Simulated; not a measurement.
# The cost of calculations on Mg15HO16

The system is a supercell of composition Mg15HO16. A run at the HSE06 level (32 atoms, 1×1×1 shifted k mesh) needed 21 s, on one NVIDIA H100 GPU and 2 threads of an AMD EPYC 7R13 (Zen 3), building on an earlier run. Every run below took under a minute.

Cell: 32 atoms, edges of 7.369 Å, angles of 109.5°, 9.63 Å³ per atom. Single points with forces, computed with an electronic-structure code. Settings: a 1×1×1 shifted k mesh; spin-polarised; total moment held. Each run used one NVIDIA H100 GPU and 2 threads of an AMD EPYC 7R13 (Zen 3).

| Method | Basis | Gap (eV) | Largest force (eV/Å) | Net moment (μB) | Wall time | Notes |
| --- | --- | --- | --- | --- | --- | --- |
| LDA | PAW (an earlier set), 420 eV | 0.04 | 0.408 | 1.00 | 2.5 s |  |
| PBE | PAW (an earlier set), 550 eV | 0.05 | 0.072 | 1.00 | 5.1 s |  |
| r²SCAN | PAW (an earlier set), 500 eV | 0.08 | 0.409 | 1.00 | 3.0 s |  |
| HSE06 | PAW (an earlier set), 420 eV | 0.69 | 0.571 | 1.00 | 21 s | started from an earlier run; also populations, field gradients and analysis of states |

No ratio to PBE is drawn for r²SCAN or HSE06, since the runs differ in settings. From LDA to HSE06 the gap goes from 0.04 to 0.69 eV. At one k point in this cell, the results of HSE06 may be off. A busy host probably lengthened the runs of PBE and r²SCAN.

Times are wall-clock times, each measured once on a host shared with other jobs, which makes it rough. Other jobs may have used the GPU too. The times of the program are those of a development build of December 2026. With spin, its times can include a search for a lower state. Gaps lie between the cell's highest filled and lowest empty level on the k mesh. The 1×1×1 mesh is coarse, and a denser one would cost more. The results hold for the settings shown, and need not be converged.
